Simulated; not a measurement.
# The cost of calculations on C6H13N

C6H13N (SMILES C=CN(CC)CC) has 20 atoms, and is taken here as neutral and with spin multiplicity 1. A run at the r²SCAN-D4/def2-SVP level (163 basis functions) finished in 1.9 s, on 4 threads of an Arm Neoverse V1. Every run below took under ten seconds.

Neighbour distances: C–N 1.37 to 1.44 Å, C–C 1.33 to 1.53 Å, C–H 1.07 to 1.09 Å. Single points, run with an electronic-structure code. Hardware for each run: 4 threads of an Arm Neoverse V1.
- r²SCAN-D4 (def2-SVP, 163 functions; no search from other starts): 1.9 s; energy −290.79430 hartree
- HF (STO-3G, 48 functions): 0.20 s; energy −285.70576 hartree

No ratio is drawn from the two times, since the runs differ in settings.

The r²SCAN-D4/def2-SVP run was launched with `dft run input.yaml --threads 4 --pin off --max-ram 7830MiB --events-out events.jsonl --progress --plain --runs-dir runs`.

Each time is the wall time of a single run on a host shared with other jobs, which makes it rough. The times of the program are those of a development build of December 2026. Unless noted, its times include a search for a lower state from other starts. Results belong to these settings; their convergence is not shown here.
